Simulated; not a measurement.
# Timings for InGeOF3: HF and r²SCAN

InGeOF3 (SMILES [F][Ge][O][In]([F])[F]) has 6 atoms, and is taken here as neutral and with spin multiplicity 1. A run at the r²SCAN-D4/def2-SVP level (114 basis functions) needed 2.2 s, on 2 threads of an Intel Xeon Platinum 8375C (Ice Lake).

Neighbour distances: In–F 1.96 Å, In–O 1.95 Å, Ge–F 1.82 Å, Ge–O 1.71 Å. Single points, run with an electronic-structure code. Hardware for each run: 2 threads of an Intel Xeon Platinum 8375C (Ice Lake).

| Method | Basis | Energy (hartree) | HOMO–LUMO gap (eV) | Wall time | Notes |
| --- | --- | --- | --- | --- | --- |
| r²SCAN-D4 | def2-SVP (114 functions) | −2641.35737 | 3.60 | 2.2 s | no search from other starts; core potential |
| HF | STO-3G (65 functions) | −8102.62197 | – | 2.5 s |  |

No ratio is drawn from the two times, since the runs differ in settings. A busy host probably lengthened the run of HF/STO-3G.

The r²SCAN-D4/def2-SVP run was launched with `dft run input.yaml --threads 2 --pin off --max-ram 4350MiB --events-out events.jsonl --progress --plain --runs-dir runs`.

Each time is the wall time of a single run on a shared host, where other jobs can slow it. The times of the program are those of a development build of December 2026. Unless noted, its times include a search for a lower state from other starts. Results belong to these settings; their convergence is not shown here.
